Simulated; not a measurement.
# The cost of calculations on C5H6FNSe

C5H6FNSe (SMILES CC(F)c1cc[se]n1) has 14 atoms, and is taken here as neutral and with spin multiplicity 1. A run at the CCSD(T)/def2-SVP level (160 basis functions) finished in 78 s, on 4 threads of an Arm Neoverse V1.

Neighbour distances include: N–Se 1.83 Å, C–Se 1.86 Å, C–F 1.39 Å, C–N 1.31 Å. Single points, computed with an electronic-structure code. Hardware for each run: 4 threads of an Arm Neoverse V1.

| Method | Basis | Energy (hartree) | Correlation energy (hartree) | Wall time | Notes |
| --- | --- | --- | --- | --- | --- |
| MP2 | def2-TZVPP (349 functions) | −2748.20459 | −1.53658 | 15 s | 16 frozen orbitals |
| CCSD(T) | def2-SVP (160 functions) | −2747.30455 | −1.34041 | 78 s | 16 frozen orbitals |

No cost ratio is given, since the runs differ in settings.

Another geometry was used too. Neighbour distances include: N–Se 1.77 Å, C–Se 1.84 Å, C–F 1.38 Å, C–N 1.31 Å. Single point, run with an electronic-structure code. Settings: def2-SVP (160 functions); no search from other starts. r²SCAN-D4 took 2.6 s on 4 threads of an Arm Neoverse V1. Result: energy −2749.52626 hartree.

The CCSD(T)/def2-SVP run was launched with `dft run input.yaml --threads 4 --pin off --max-ram 7830MiB --events-out events.jsonl --progress --plain --runs-dir runs`.

Each time is the wall time of a single run on a host shared with other jobs, which makes it rough. The times of the program are those of a development build of December 2026. Unless noted, its times include a search for a lower state from other starts. The results hold for the settings shown, and need not be converged.
